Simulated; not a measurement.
# Timings for YbCu2Te4: PBE and r²SCAN

The system is a crystal of composition YbCu2Te4. A run at the r²SCAN level (7 atoms, 4×6×6 k mesh) finished in 56 s, on 1 thread of an AMD EPYC 9R45 (Zen 5).

Cell: 7 atoms, space group Amm2, edges of 7.836, 5.472 and 5.472 Å, angles of 73.5°, 90° and 90°, 32.14 Å³ per atom. Single points with forces and stress, run with an electronic-structure code. Settings: a 4×6×6 k mesh; no spin polarisation. Each one ran with 1 thread of an AMD EPYC 9R45 (Zen 5).
- PBE (plane waves to 420 eV with PAW; also bands on a path, DOS, Bader charges and populations): 2.6 min; no gap, pressure 0.0 GPa, largest force 0.006 eV/Å
- r²SCAN (plane waves to 500 eV with PAW): 56 s; no gap, pressure −1.0 GPa, largest force 0.171 eV/Å

No ratio is drawn from the two times, since the runs differ in settings.

The r²SCAN run was launched with `dft run input.yaml --threads 1 --pin off --max-ram 2560MiB --backend cpu --events-out ev --progress --plain --runs-dir out`.

Times are wall-clock times, each measured once on a host shared with other jobs, which makes it rough. The program was a development build of December 2026, and later builds may differ in speed. Results belong to these settings; their convergence is not shown here.
